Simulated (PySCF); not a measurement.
# What RPA@PBE and G₀W₀@PBE0 cost for SiH2SCl2

The system is SiH2SCl2 in a periodic box. A run at the G₀W₀@PBE0 level (6 atoms, 1×1×1 k mesh) needed 31 s in PySCF, on 2 threads of an Intel Xeon Platinum 8259CL (Cascade Lake), building on an earlier run.

Cell: 6 atoms, edges of 12.000, 12.000 and 13.000 Å, angles of 90°. Single points, computed with PySCF 2.14.0. Settings: Gaussian basis 6-31g* (all-electron); a 1×1×1 k mesh; no spin polarisation; integrals read from an earlier run. Each one ran with 2 threads of an Intel Xeon Platinum 8259CL (Cascade Lake).

| Method | Gap (eV) | Correlation energy (eV/atom) | Wall time | Notes |
| --- | --- | --- | --- | --- |
| RPA@PBE | – | −3.389 | 45 s | 20 frozen bands; time includes a second solve with a finite-size correction |
| G₀W₀@PBE0 | 11.60 | – | 31 s | 20 frozen bands |

No cost ratio is given, because of a start from an earlier run. The 11.60 eV of G₀W₀@PBE0 is a quasiparticle gap; its starting point has 7.64 eV.

The G₀W₀@PBE0 run was launched with `OMP_NUM_THREADS=2 python -u run.py > log`.

Times are wall-clock times, each measured once on a shared host, where other jobs can slow it. Gaps lie between the cell's highest filled and lowest empty level on the k mesh. The results hold for the settings shown, and need not be converged.
